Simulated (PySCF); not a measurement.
# C6H9O2 at 4 levels of theory: results, times and hardware

C6H9O2 (SMILES CCC([O-])=CC(C)=O) has 17 atoms, and is taken here with a charge of −1 and with spin multiplicity 1. An NMR calculation at the PBE0/pcSseg-1 level (181 basis functions) finished in 59 s in PySCF, on 1 thread of an Arm Neoverse N1. Every run below took under five minutes.

Neighbour distances: C–O 1.25 Å, C–C 1.40 to 1.55 Å, C–H 1.09 Å. NMR calculations, computed with PySCF 2.14.0 (with in-house routines). Settings: density fitting. Each run used 1 thread of an Arm Neoverse N1.

| Method | Basis | Mean C shielding (ppm) | Mean H shielding (ppm) | HOMO–LUMO gap (eV) | Wall time | Notes |
| --- | --- | --- | --- | --- | --- | --- |
| BLYP | cc-pVDZ (157 functions) | 101.4 | 29.91 | 3.64 | 86 s | continuum solvent, benzene; also field gradients and a triplet excitation |
| B3LYP | pcSseg-0 (90 functions) | 89.8 | 31.32 | 5.12 | 13 s | also field gradients |
| PBE0 | pcSseg-1 (181 functions) | 91.2 | 29.82 | 5.50 | 59 s | also field gradients and fields on a grid |
| X3LYP | pcSseg-1 (181 functions) | 85.3 | 29.92 | 5.16 | 58 s |  |

No ratio to BLYP/cc-pVDZ is drawn for B3LYP/pcSseg-0, PBE0/pcSseg-1 or X3LYP/pcSseg-1, since the runs differ in settings.

Times are wall-clock times, each measured once on a shared host, where other jobs can slow it. Results belong to these settings; their convergence is not shown here.
